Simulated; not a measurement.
# Timings for C6H14: HF and B3LYP

C6H14 (SMILES CC(C)C(C)C) has 20 atoms, and is taken here as neutral and with spin multiplicity 3, which need not be its ground state. A run at the B3LYP/6-31G* level (118 basis functions) finished in 48 s, on 1 thread of an AMD EPYC 9R45 (Zen 5). Every run below took under a minute.

Neighbour distances: C–C 1.52 to 1.54 Å, C–H 1.09 to 1.10 Å. Single points, run with an electronic-structure code. Settings: unrestricted. Each run used 1 thread of an AMD EPYC 9R45 (Zen 5).
- HF (3-21G, 82 functions): 5.4 s; energy −233.67787 hartree
- B3LYP (6-31G*, 118 functions): 48 s; energy −236.74253 hartree

No cost ratio is given, since the runs differ in settings.

The B3LYP/6-31G* run was launched with `dft run input.yaml --threads 1 --pin off --max-ram 3480MiB --events-out events.jsonl --progress --plain --runs-dir runs`.

Times are wall-clock times, each measured once on a shared host, where other jobs can slow it. The program was a development build of December 2026, and later builds may differ in speed. Unless noted, its times include a search for a lower state from other starts. The results hold for the settings shown, and need not be converged.
